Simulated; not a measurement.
# How long does r²SCAN take for C3H7BGeN2?

C3H7BGeN2 (SMILES Bc1c[nH]n[c]1[GeH3]) has 14 atoms, and is taken here as neutral and with spin multiplicity 1. A run at the r²SCAN-D4/def2-SVP level (151 basis functions) needed 3.9 s, on 2 threads of an Arm Neoverse V1.

Neighbour distances include: Ge–C 1.93 Å, N–N 1.34 Å, C–N 1.32 to 1.34 Å, C–C 1.39 to 1.43 Å. Single points, run with an electronic-structure code. Each run used 2 threads of an Arm Neoverse V1.

| Method | Basis | Energy (hartree) | HOMO–LUMO gap (eV) | Wall time | Notes |
| --- | --- | --- | --- | --- | --- |
| r²SCAN-D4 | def2-SVP (151 functions) | −2329.24416 | 4.61 | 3.9 s | no search from other starts |
| HF | STO-3G (55 functions) | −2299.88720 | – | 0.42 s |  |

No cost ratio is given, since the runs differ in settings.

The r²SCAN-D4/def2-SVP run was launched with `dft run input.yaml --threads 2 --pin off --max-ram 5220MiB --events-out events.jsonl --progress --plain --runs-dir runs`.

Times are wall-clock times, each measured once on a shared host, where other jobs can slow it. The times of the program are those of a development build of December 2026. Unless noted, its times include a search for a lower state from other starts. The results hold for the settings shown, and need not be converged.
